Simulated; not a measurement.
# Timings for MgZn15O16: PBE, HSE06 and more

The system is a supercell of composition MgZn15O16 with a charge of +1 per cell. A run at the HSE06 level (32 atoms, 1×1×1 shifted k mesh) needed 2.2 min, on 8 threads of an Intel Xeon Platinum 8375C (Ice Lake), building on an earlier run. Every run below took under five minutes.

Cell: 32 atoms, edges of 6.560, 6.560 and 10.588 Å, angles of 90°, 90° and 120°, 12.33 Å³ per atom. Single points with forces, computed with an electronic-structure code. Settings: a 1×1×1 shifted k mesh; spin-polarised; total moment held. Each one ran with 8 threads of an Intel Xeon Platinum 8375C (Ice Lake).

| Method | Basis | Gap (eV) | Largest force (eV/Å) | Net moment (μB) | Wall time | Notes |
| --- | --- | --- | --- | --- | --- | --- |
| LDA | PAW (an earlier set), 420 eV | 0.02 | 0.249 | 1.00 | 8.4 s |  |
| PBE | PAW (an earlier set), 550 eV | 0.03 | 0.011 | 1.00 | 11 s |  |
| r²SCAN | PAW (an earlier set), 500 eV | 0.07 | 0.114 | 1.00 | 15 s |  |
| HSE06 | PAW (an earlier set), 420 eV | 0.60 | 0.072 | 1.00 | 2.2 min | started from an earlier run; also populations, field gradients and analysis of states |

No ratio to PBE is drawn for r²SCAN or HSE06, since the runs differ in settings. The gap is 0.58 eV wider with HSE06 than with LDA. At one k point in this cell, the results of HSE06 may be off.

The HSE06 run was launched with `dft run input.yaml --threads 8 --pin off --max-ram 19783MiB --backend cpu --events-out ev --progress --plain --runs-dir out`.

Times are wall-clock times, each measured once on a shared host, where other jobs can slow it. The program was a development build of December 2026, and later builds may differ in speed. With spin, its times can include a search for a lower state. Gaps lie between the cell's highest filled and lowest empty level on the k mesh. The 1×1×1 mesh is coarse, and a denser one would cost more. Results belong to these settings; their convergence is not shown here.
